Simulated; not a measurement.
# Timings for NbIr: PBEsol and r²SCAN

The system is a crystal of composition NbIr. A relaxation of the atoms at the r²SCAN level (4 atoms, 6×9×5 k mesh) needed 70 s, on 2 threads of an Arm Neoverse V1, building on an earlier run. Every run below took under five minutes.

Starting cell: 4 atoms, space group Pmma, edges of 4.452, 2.767 and 4.829 Å, angles of 90°, 14.87 Å³ per atom. Relaxation of the atoms, computed with an electronic-structure code. Further output: DOS, Bader charges, populations and fields on a grid. Settings: plane waves to 500 eV with PAW; a 6×9×5 k mesh; no spin polarisation; started from an earlier run. r²SCAN took 70 s on 2 threads of an Arm Neoverse V1. Result: no gap.

Starting cell: 4 atoms, space group Pmma, edges of 4.507, 2.797 and 4.853 Å, angles of 90°, 15.29 Å³ per atom. Relaxation of cell and atoms, run with an electronic-structure code. Settings: plane waves to 420 eV with PAW; a 10×16×10 k mesh; no spin polarisation. PBEsol took 3.6 min on 1 thread of an Arm Neoverse V1. Result: relaxed volume 15.65 Å³/atom, no gap.

The r²SCAN run was launched with `dft run input.yaml --threads 2 --pin off --max-ram 3584MiB --backend cpu --events-out ev --progress --plain --runs-dir out`.

Each time is the wall time of a single run on a shared host, where other jobs can slow it. The times of the program are those of a development build of December 2026. Results belong to these settings; their convergence is not shown here.
